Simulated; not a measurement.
# How long does r²SCAN take for C4H7BSSi?

C4H7BSSi (SMILES BC1=C[SiH2]C(S)=C1) has 14 atoms, and is taken here as neutral and with spin multiplicity 1. A run at the r²SCAN-D4/def2-SVP level (141 basis functions) needed 2.7 s, on 2 threads of an Intel Xeon Platinum 8259CL (Cascade Lake). Every run below took under ten seconds.

Neighbour distances include: C–S 1.75 Å, Si–C 1.88 to 1.90 Å, C–C 1.34 to 1.46 Å, B–C 1.55 Å. Single points, computed with an electronic-structure code. Hardware for each run: 2 threads of an Intel Xeon Platinum 8259CL (Cascade Lake).

| Method | Basis | Energy (hartree) | HOMO–LUMO gap (eV) | Wall time | Notes |
| --- | --- | --- | --- | --- | --- |
| r²SCAN-D4 | def2-SVP (141 functions) | −868.59340 | 1.99 | 2.7 s | no search from other starts |
| HF | STO-3G (50 functions) | −856.79158 | – | 0.46 s |  |

No ratio is drawn from the two times, since the runs differ in settings.

The r²SCAN-D4/def2-SVP run was launched with `dft run input.yaml --threads 2 --pin off --max-ram 5220MiB --events-out events.jsonl --progress --plain --runs-dir runs`.

Times are wall-clock times, each measured once on a shared host, where other jobs can slow it. The program was a development build of December 2026, and later builds may differ in speed. Unless noted, its times include a search for a lower state from other starts. Results belong to these settings; their convergence is not shown here.
